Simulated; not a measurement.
# What HF and r²SCAN cost for CaBO

CaBO (SMILES [B]1[O][Ca]1) has 3 atoms, and is taken here as neutral and with spin multiplicity 2. A run at the r²SCAN-D4/def2-SVP level (52 basis functions) finished in 3.3 s, on 1 thread of an Arm Neoverse V1. Every run below took under ten seconds.

Neighbour distances: Ca–O 2.04 Å, Ca–B 2.36 Å, B–O 1.22 Å. Single points, computed with an electronic-structure code. Settings: unrestricted. Hardware for each run: 1 thread of an Arm Neoverse V1.
- r²SCAN-D4 (def2-SVP, 52 functions; no search from other starts): 3.3 s; energy −777.41368 hartree
- HF (STO-3G, 23 functions): 0.24 s; energy −768.15410 hartree

No cost ratio is given, since the runs differ in settings.

The r²SCAN-D4/def2-SVP run was launched with `dft run input.yaml --threads 1 --pin off --max-ram 2610MiB --events-out events.jsonl --progress --plain --runs-dir runs`.

Each time is the wall time of a single run on a shared host, where other jobs can slow it. The program was a development build of December 2026, and later builds may differ in speed. Unless noted, its times include a search for a lower state from other starts. The results hold for the settings shown, and need not be converged.
